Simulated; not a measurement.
# C20H18S6: results and run times by method

C20H18S6 has 44 atoms, and is taken here with a charge of −1 and with spin multiplicity 2. A run at the PBE0-D4/def2-TZVP level (950 basis functions) finished in 21 s, on one NVIDIA H100 GPU and 2 threads of an AMD EPYC 7R13 (Zen 3).

Neighbour distances: C–S 1.74 to 1.76 Å, C–C 1.38 to 1.50 Å, S–H 1.36 Å, C–H 1.09 to 1.10 Å. Single points, run with an electronic-structure code. Settings: def2-TZVP (950 functions); unrestricted; no search from other starts; density fitting. Hardware for each run: one NVIDIA H100 GPU and 2 threads of an AMD EPYC 7R13 (Zen 3).

| Method | Energy (hartree) | Wall time | Notes |
| --- | --- | --- | --- |
| PBE-D4 | −3160.59580 | 11 s | started from an earlier run |
| PBE0-D4 | −3160.83437 | 21 s |  |

No cost ratio is given, since the runs differ in settings. The highest filled level lies above zero in at least one run, where the extra charge is then held only by the finite basis.

The PBE0-D4 run was launched with `dft run in.yaml --threads 2 --pin off --events-out ev --progress --plain --max-ram 32768MiB --backend cuda --devices 0, --max-vram 18GiB`.

Times are wall-clock times, each measured once on a host shared with other jobs, which makes it rough. Other jobs may have used the GPU too. The program was a development build of December 2026, and later builds may differ in speed. The results hold for the settings shown, and need not be converged.
